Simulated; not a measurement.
# Si3PH5 at 2 levels of theory: results, times and hardware

Si3PH5 has 9 atoms, and is taken here as neutral and with spin multiplicity 1. A run at the r²SCAN-D4/def2-SVP level (97 basis functions) finished in 2.0 s, on 2 threads of an Arm Neoverse V1. Every run below took under ten seconds.

Neighbour distances: Si–P 2.19 to 2.26 Å, Si–Si 2.33 Å, Si–H 1.47 to 1.50 Å. No bond of normal length joins Si3PH3, H and H, which come within 0.80 Å. Single points, run with an electronic-structure code. Hardware for each run: 2 threads of an Arm Neoverse V1.

| Method | Basis | Energy (hartree) | Wall time | Notes |
| --- | --- | --- | --- | --- |
| r²SCAN-D4 | def2-SVP (97 functions) | −1212.21967 | 2.0 s | no search from other starts |
| HF | STO-3G (41 functions) | −1196.42598 | 0.22 s |  |

No cost ratio is given, since the runs differ in settings.

The r²SCAN-D4/def2-SVP run was launched with `dft run input.yaml --threads 2 --pin off --max-ram 4350MiB --events-out events.jsonl --progress --plain --runs-dir runs`.

Each time is the wall time of a single run on a shared host, where other jobs can slow it. The times of the program are those of a development build of December 2026. Unless noted, its times include a search for a lower state from other starts. Results belong to these settings; their convergence is not shown here.
